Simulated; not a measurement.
# Timings for GaGePH6: r²SCAN and PBE0

GaGePH6 (SMILES [PH2][GaH][GeH3]) has 9 atoms, and is taken here as neutral and with spin multiplicity 3, which need not be its ground state. A run at the PBE0/def2-TZVPD level (205 basis functions) needed 21 s, on 2 threads of an Arm Neoverse V2.

Neighbour distances include: Ga–Ge 2.48 Å, Ga–P 2.36 Å, Ge–H 1.56 Å, Ga–H 1.59 Å. Single point, run with an electronic-structure code. Settings: def2-TZVPD (205 functions); unrestricted. PBE0 took 21 s on 2 threads of an Arm Neoverse V2. Result: energy −4346.05513 hartree.

Another geometry was used too. Neighbour distances include: Ga–Ge 2.47 Å, Ga–P 2.35 Å, Ge–H 1.51 to 1.52 Å, Ga–H 1.62 Å. Single point, run with an electronic-structure code. Settings: def2-SVP (112 functions); unrestricted; no search from other starts. r²SCAN-D4 took 6.3 s on 2 threads of an Arm Neoverse V2. Result: energy −4346.02681 hartree.

The PBE0/def2-TZVPD run was launched with `dft run input.yaml --threads 2 --pin off --max-ram 4350MiB --events-out events.jsonl --progress --plain --runs-dir runs`.

Each time is the wall time of a single run on a host shared with other jobs, which makes it rough. The times of the program are those of a development build of December 2026. Unless noted, its times include a search for a lower state from other starts. The results hold for the settings shown, and need not be converged.
